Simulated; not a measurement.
How long does r²SCAN take for In2Br3?

The system is a periodic cell of composition In2Br3. A relaxation of cell and atoms at the r²SCAN level (80 atoms, 2×2×2 k mesh) needed 19 min, on 8 threads of an AMD EPYC 9R45 (Zen 5).

Starting cell: 80 atoms, space group P2_12_12_1, edges of 13.237, 13.406 and 16.785 Å, angles of 90°, 37.23 Å³ per atom. Relaxations of cell and atoms, run with an electronic-structure code. Settings: a 2×2×2 k mesh; no spin polarisation.

Method  Basis        Relaxed volume (Å³/atom)  Gap (eV)  Wall time  Hardware
PBE     PAW, 420 eV  38.54                     2.20      41 min     8 threads, Arm Neoverse V1
r²SCAN  PAW, 500 eV  35.63                     2.42      19 min     8 threads, AMD EPYC 9R45 (Zen 5)

No cost ratio is given, since the runs differ in hardware and settings.

The r²SCAN run was launched with:
    dft run input.yaml --threads 8 --pin off --max-ram 20480MiB --backend cpu --events-out ev --progress --plain --runs-dir out

Each time is the wall time of a single run on a shared host, where other jobs can slow it. The program was a development build of December 2026, and later builds may differ in speed. Gaps are read on the k mesh, which can miss the band edges. The results hold for the settings shown, and need not be converged.
